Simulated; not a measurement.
# What ωB97 and PBE0 cost for CH5ClMoN2

CH5ClMoN2 has 10 atoms, and is taken here with a charge of −1 and with spin multiplicity 2. A run at the PBE0/def2-TZVPD level (242 basis functions) finished in 13 s, on 2 threads of an Arm Neoverse V1. Every run below took under a minute.

Neighbour distances include: Mo–Cl 2.28 Å, Mo–N 1.72 Å, Mo–C 2.10 Å, N–H 1.01 Å. Single point, run with an electronic-structure code. Settings: def2-TZVP (200 functions); unrestricted; core potential. ωB97 took 30 s on 4 threads of an Intel Xeon 6975P-C (Granite Rapids). Result: energy −679.15215 hartree.

Another geometry was used too. Neighbour distances include: Mo–Cl 2.30 Å, Mo–N 1.72 Å, Mo–C 2.10 Å, N–H 1.02 Å. Single point, run with an electronic-structure code. Settings: def2-TZVPD (242 functions); unrestricted; no search from other starts; core potential. PBE0 took 13 s on 2 threads of an Arm Neoverse V1. Result: energy −678.87345 hartree.

The PBE0/def2-TZVPD run was launched with `dft run input.yaml --threads 2 --pin off --max-ram 5220MiB --events-out events.jsonl --progress --plain --runs-dir runs`.

Times are wall-clock times, each measured once on a shared host, where other jobs can slow it. The times of the program are those of a development build of December 2026. Unless noted, its times include a search for a lower state from other starts. The results hold for the settings shown, and need not be converged.
